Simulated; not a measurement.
What PBE0 and CCSD(T) cost for TaN3H5Cl

TaN3H5Cl (SMILES [NH]=[Ta]([NH2])([NH2])[Cl]) has 10 atoms, and is taken here as neutral and with spin multiplicity 3, which need not be its ground state. A run at the CCSD(T)/def2-SVP level (117 basis functions) finished in 46 s, on 2 threads of an Intel Xeon 6975P-C (Granite Rapids). Every run below took under a minute.

Neighbour distances: Ta–Cl 2.35 Å, Ta–N 1.96 to 1.98 Å, N–H 1.02 Å. Single points, run with an electronic-structure code. Settings: unrestricted; core potential. Hardware for each run: 2 threads of an Intel Xeon 6975P-C (Granite Rapids).

Method   Basis                       Energy (hartree)  Correlation energy (hartree)  Wall time  Notes
MP2      def2-TZVPP (261 functions)  −683.52345        −1.17605                      26 s       8 frozen orbitals
CCSD(T)  def2-SVP (117 functions)    −682.91313        −0.94780                      46 s       8 frozen orbitals

No ratio is drawn from the two times, since the runs differ in settings.

Another geometry was used too. Neighbour distances: Ta–Cl 2.35 Å, Ta–N 1.76 to 1.98 Å, N–H 1.01 to 1.02 Å. Single point, run with an electronic-structure code. Settings: def2-TZVPD (245 functions); unrestricted; core potential. PBE0 took 29 s on 2 threads of an Intel Xeon 6975P-C (Granite Rapids). Result: energy −684.23072 hartree.

The CCSD(T)/def2-SVP run was launched with:
    dft run input.yaml --threads 2 --pin off --max-ram 5220MiB --events-out events.jsonl --progress --plain --runs-dir runs

Times are wall-clock times, each measured once on a shared host, where other jobs can slow it. The times of the program are those of a development build of December 2026. Unless noted, its times include a search for a lower state from other starts. The results hold for the settings shown, and need not be converged.
